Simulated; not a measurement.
# Timings for GaAlPH: PBE, CCSDT(Q) and more

GaAlPH has 4 atoms, and is taken here as neutral and with spin multiplicity 1. A run at the CCSDT(Q)/cc-pVDZ level (68 basis functions) finished in 91 s, on 1 thread of an Intel Xeon at 2.5 GHz. Every run below took under five minutes.

Neighbour distances: Ga–Al 2.54 Å, Al–P 2.18 Å, P–H 1.43 Å. Single points, computed with an electronic-structure code. Settings: cc-pVDZ (68 functions). Hardware for each run: 1 thread of an Intel Xeon at 2.5 GHz.

| Method | Energy (hartree) | Correlation energy (hartree) | Dipole (D) | Wall time | Notes |
| --- | --- | --- | --- | --- | --- |
| PBE | −2508.58246 | – | – | 25 s | unrestricted |
| r²SCAN | −2509.09052 | – | 3.83 | 69 s | unrestricted; also forces |
| HF | −2506.41513 | – | – | 48 s | unrestricted |
| B3LYP | −2509.25333 | – | – | 20 s | unrestricted |
| PBE0 | −2508.66637 | – | – | 6.5 s |  |
| ωB97M-V | −2509.02086 | – | 4.83 | 49 s | unrestricted; also forces |
| B2PLYP | −2508.49270 | – | – | 1.9 min | 24 frozen orbitals; unrestricted |
| MP2 | −2506.62350 | −0.21499 | – | 7.0 s | 24 frozen orbitals |
| RPA@PBE | −2506.78466 | −0.41641 | – | 42 s | 24 frozen orbitals; unrestricted |
| MRCISD+Q(8,8) | −2506.67624 | – | – | 77 s | frozen core |
| CCSD(T) | −2506.67623 | −0.26772 | – | 22 s | 24 frozen orbitals; also forces |
| BCCD(T) | −2506.67615 | −0.26764 | – | 29 s | 24 frozen orbitals |
| CCSDT(Q) | −2506.67949 | −0.27098 | – | 91 s | 24 frozen orbitals |

On like hardware and at like settings, CCSDT(Q) took about 1.2 times as long as MRCISD+Q(8,8). No ratio to MRCISD+Q(8,8) is drawn for CCSD(T) or BCCD(T), because of different settings or possibly different loads on the hosts. ⟨S²⟩ of the unrestricted determinant reaches 0.94, against 0.00 for a pure spin state. CCSDT(Q) lies 3.26 millihartree below CCSD(T). A busy host probably lengthened the runs of RPA@PBE and BCCD(T).

The CCSDT(Q) run was launched with `dft run in.yaml --threads 1 --pin off --events-out ev --progress --plain --max-ram 2393MiB`.

Times are wall-clock times, each measured once on a shared host, where other jobs can slow it. The times of the program are those of a development build of December 2026. Unless noted, its times include a search for a lower state from other starts. Results belong to these settings; their convergence is not shown here.
